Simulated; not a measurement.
Timings for AlH5S: PBE, CCSD(T) and more

AlH5S (SMILES [AlH2][SH].[H][H]) has 7 atoms, and is taken here as neutral and with spin multiplicity 1. A run at the CCSD(T)/aug-cc-pVDZ level (99 basis functions) took 14 s, on 1 thread of an Intel Xeon at 2.5 GHz (Skylake/Cascade Lake). Every run below took under a minute.

Neighbour distances: Al–S 2.18 Å, S–H 1.34 Å, Al–H 1.58 Å, H–H 0.75 Å. No bond of normal length joins AlH3S and H2, which come within 1.75 Å. Single points, computed with an electronic-structure code. Settings: aug-cc-pVDZ (99 functions). Each one ran with 1 thread of an Intel Xeon at 2.5 GHz (Skylake/Cascade Lake).

Method            Energy (hartree)  Correlation energy (hartree)  Wall time  Notes
PBE-D4            −643.28549        –                             4.5 s
SVWN5             −641.12032        –                             2.6 s
B97M-V            −643.45305        –                             16 s
HF                −642.34539        –                             2.1 s
B3LYP             −643.65649        –                             5.7 s
HSE06-D3(BJ)-ATM  −643.33578        –                             6.0 s
PBE0-D4           −643.35032        –                             4.8 s
B2PLYP            −643.34219        –                             11 s       10 frozen orbitals
MP2               −642.59240        −0.24699                      4.2 s      10 frozen orbitals
RPA@PBE           −642.79957        −0.47507                      9.9 s      10 frozen orbitals
CCSD(T)           −642.64288        −0.29747                      14 s       10 frozen orbitals

With matching settings and hardware, PBE0-D4 took about 1.1 times as long as PBE-D4, and B2PLYP about 2.3 times. No ratio to PBE-D4 is drawn for some of the others, because of different settings or possibly different loads on the hosts. MP2 gives 83 % of the correlation energy of CCSD(T).

The CCSD(T) run was launched with:
    dft run run.yaml --threads 1 --pin off --max-ram 2610MiB --events-out events.jsonl --progress --plain --runs-dir runs

Times are wall-clock times, each measured once on a host shared with other jobs, which makes it rough. The times of the program are those of a development build of December 2026. Unless noted, its times include a search for a lower state from other starts. Results belong to these settings; their convergence is not shown here.
